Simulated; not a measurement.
# The cost of calculations on MgSnCl4

The system is a crystal of composition MgSnCl4. A relaxation of cell and atoms at the r²SCAN+rVV10 level (6 atoms, 6×6×4 k mesh) finished in 69 s, on 2 threads of an Arm Neoverse V1.

Starting cell: 6 atoms, space group P4/mmm, edges of 4.609, 4.609 and 6.673 Å, angles of 90°, 23.63 Å³ per atom. Relaxation of cell and atoms, computed with an electronic-structure code. Further output: fields on a grid. Settings: plane waves to 500 eV with PAW; a 6×6×4 k mesh; no spin polarisation. r²SCAN+rVV10 took 69 s on 2 threads of an Arm Neoverse V1. Result: relaxed volume 23.94 Å³/atom, gap 2.90 eV.

Starting cell: 6 atoms, space group P4/mmm, edges of 4.845, 4.845 and 6.972 Å, angles of 90°, 27.28 Å³ per atom. Relaxation of cell and atoms, run with an electronic-structure code. Further output: fields on a grid. Settings: plane waves to 420 eV with PAW; a 4×4×4 k mesh; no spin polarisation. PBEsol took 20 s on 2 threads of an Arm Neoverse V1. Result: relaxed volume 23.63 Å³/atom, gap 2.45 eV.

The r²SCAN+rVV10 run was launched with `dft run input.yaml --threads 2 --pin off --max-ram 2211MiB --backend cpu --events-out ev --progress --plain --runs-dir out`.

Each time is the wall time of a single run on a shared host, where other jobs can slow it. The program was a development build of December 2026, and later builds may differ in speed. Gaps are read on the k mesh, which can miss the band edges. The results hold for the settings shown, and need not be converged.
